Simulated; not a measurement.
# How long does CCSD(T) take for CH5NSZn?

CH5NSZn (SMILES C1[NH2+][ZnH-][S]1) has 9 atoms, and is taken here as neutral and with spin multiplicity 1. A run at the CCSD(T)/def2-SVP level (102 basis functions) finished in 9.3 s, on 2 threads of an Arm Neoverse V2.

Neighbour distances include: Zn–S 2.27 Å, Zn–N 2.27 Å, C–S 1.84 Å, C–N 1.48 Å. Single points, run with an electronic-structure code. Hardware for each run: 2 threads of an Arm Neoverse V2.
- MP2 (def2-TZVPP, 238 functions; 12 frozen orbitals): 5.1 s; energy −2272.03640 hartree, correlation energy −1.40851 hartree
- CCSD(T) (def2-SVP, 102 functions; 12 frozen orbitals): 9.3 s; energy −2270.99600 hartree, correlation energy −0.85923 hartree

No ratio is drawn from the two times, since the runs differ in settings.

Another geometry was used too. Neighbour distances include: Zn–S 2.26 Å, Zn–N 2.27 Å, C–S 1.82 Å, C–N 1.47 Å. Single point, computed with an electronic-structure code. Settings: def2-SVP (102 functions); no search from other starts. r²SCAN-D4 took 1.8 s on 2 threads of an Arm Neoverse V2. Result: energy −2272.92331 hartree.

The CCSD(T)/def2-SVP run was launched with `dft run input.yaml --threads 2 --pin off --max-ram 4350MiB --events-out events.jsonl --progress --plain --runs-dir runs`.

Times are wall-clock times, each measured once on a shared host, where other jobs can slow it. The times of the program are those of a development build of December 2026. Unless noted, its times include a search for a lower state from other starts. Results belong to these settings; their convergence is not shown here.
